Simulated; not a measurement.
# What MP2 and CCSD(T) cost for C2H9BOSi

C2H9BOSi (SMILES BO[SiH2]CC) has 14 atoms, and is taken here as neutral and with spin multiplicity 3, which need not be its ground state. A run at the CCSD(T)/def2-SVP level (119 basis functions) needed 46 s, on 2 threads of an Intel Xeon at 2.7 GHz. Every run below took under a minute.

Neighbour distances include: Si–O 1.69 Å, Si–C 1.88 Å, B–O 1.36 Å, C–C 1.54 Å. Single points, computed with an electronic-structure code. Settings: unrestricted. Hardware for each run: 2 threads of an Intel Xeon at 2.7 GHz.

| Method | Basis | Energy (hartree) | Correlation energy (hartree) | Wall time | Notes |
| --- | --- | --- | --- | --- | --- |
| MP2 | def2-TZVPP (292 functions) | −470.28121 | −0.80446 | 14 s | 9 frozen orbitals |
| CCSD(T) | def2-SVP (119 functions) | −469.89403 | −0.73155 | 46 s | 9 frozen orbitals |

No cost ratio is given, since the runs differ in settings.

The CCSD(T)/def2-SVP run was launched with `dft run input.yaml --threads 2 --pin off --max-ram 4350MiB --events-out events.jsonl --progress --plain --runs-dir runs`.

Each time is the wall time of a single run on a host shared with other jobs, which makes it rough. The program was a development build of December 2026, and later builds may differ in speed. Unless noted, its times include a search for a lower state from other starts. The results hold for the settings shown, and need not be converged.
